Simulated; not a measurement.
# The cost of calculations on SnGe7

The system is a periodic cell of composition SnGe7. A relaxation of the atoms and part of the cell at the r²SCAN level (32 atoms, 3×3×6 shifted k mesh) took 9.5 min, on 8 threads of an Arm Neoverse V2. Every run below took under ten minutes.

Starting cell: 32 atoms, space group C222_1, edges of 11.350, 11.350 and 5.852 Å, angles of 90°, 23.56 Å³ per atom. Relaxation of the atoms and part of the cell, run with an electronic-structure code. Settings: plane waves to 500 eV with PAW; a 3×3×6 shifted k mesh; no spin polarisation. r²SCAN took 9.5 min on 8 threads of an Arm Neoverse V2. Result: relaxed volume 23.63 Å³/atom, gap 0.38 eV.

Starting cell: 32 atoms, space group C222_1, edges of 11.354, 11.354 and 5.854 Å, angles of 90°, 23.58 Å³ per atom. Relaxation of the atoms and part of the cell, computed with an electronic-structure code. Settings: plane waves to 420 eV with PAW; a 3×3×6 shifted k mesh; no spin polarisation. PBEsol took 6.1 min on 8 threads of an Arm Neoverse V2. Result: relaxed volume 23.64 Å³/atom, gap 0.06 eV.

The r²SCAN run was launched with `dft run input.yaml --threads 8 --pin off --max-ram 12288MiB --backend cpu --events-out ev --progress --plain --runs-dir out`.

Times are wall-clock times, each measured once on a host shared with other jobs, which makes it rough. The times of the program are those of a development build of December 2026. Gaps are read on the k mesh, which can miss the band edges. Results belong to these settings; their convergence is not shown here.
